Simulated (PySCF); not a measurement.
# The cost of calculations on C8H11N

C8H11N (SMILES NCCc1ccccc1) has 20 atoms, and is taken here as neutral and with spin multiplicity 1. An NMR calculation at the B3LYP/pcSseg-1 level (208 basis functions) took 43 s in PySCF, on 1 thread of an AMD EPYC 9R14 (Zen 4).

Neighbour distances: C–N 1.45 Å, C–C 1.38 to 1.55 Å, N–H 1.02 Å, C–H 1.08 to 1.09 Å. NMR calculations, run with PySCF 2.14.0 (with in-house routines). Settings: pcSseg-1 (208 functions); density fitting. Each run used 1 thread of an AMD EPYC 9R14 (Zen 4).

| Method | Mean C shielding (ppm) | Mean H shielding (ppm) | HOMO–LUMO gap (eV) | Wall time |
| --- | --- | --- | --- | --- |
| PBE | 69.4 | 27.22 | 4.04 | 74 s |
| B3LYP | 66.8 | 27.44 | 5.97 | 43 s |
| PBE0 | 72.7 | 27.27 | 6.40 | 49 s |

No ratio to PBE is drawn for B3LYP or PBE0, because of possibly different loads on the hosts. A busy host probably lengthened the runs of PBE, B3LYP and PBE0.

Each time is the wall time of a single run on a shared host, where other jobs can slow it. The results hold for the settings shown, and need not be converged.
